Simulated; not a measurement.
# What r²SCAN and CCSD(T) cost for C6H9NO

C6H9NO (SMILES CC(=O)NC1C2CC21) has 17 atoms, and is taken here as neutral and with spin multiplicity 1. A run at the CCSD(T)/def2-SVP level (157 basis functions) finished in 76 s, on 2 threads of an Intel Xeon at 2.7 GHz. Every run below took under five minutes.

Neighbour distances include: C–O 1.22 Å, C–N 1.37 to 1.44 Å, C–C 1.49 to 1.52 Å, N–H 1.01 Å. Single points, computed with an electronic-structure code. Each one ran with 2 threads of an Intel Xeon at 2.7 GHz.

| Method | Basis | Energy (hartree) | Correlation energy (hartree) | Wall time | Notes |
| --- | --- | --- | --- | --- | --- |
| MP2 | def2-TZVPP (374 functions) | −363.24780 | −1.42208 | 20 s | 8 frozen orbitals |
| CCSD(T) | def2-SVP (157 functions) | −362.68144 | −1.26014 | 76 s | 8 frozen orbitals |

No cost ratio is given, since the runs differ in settings.

Another geometry was used too. Neighbour distances include: C–O 1.21 Å, C–N 1.36 to 1.43 Å, C–C 1.49 to 1.52 Å, N–H 1.01 Å. Single point, run with an electronic-structure code. Settings: def2-SVP (157 functions); no search from other starts. r²SCAN-D4 took 3.3 s on 2 threads of an Intel Xeon at 2.7 GHz. Result: energy −363.49535 hartree, HOMO–LUMO gap 5.96 eV.

The CCSD(T)/def2-SVP run was launched with `dft run input.yaml --threads 2 --pin off --max-ram 5220MiB --events-out events.jsonl --progress --plain --runs-dir runs`.

Times are wall-clock times, each measured once on a shared host, where other jobs can slow it. The program was a development build of December 2026, and later builds may differ in speed. Unless noted, its times include a search for a lower state from other starts. The results hold for the settings shown, and need not be converged.
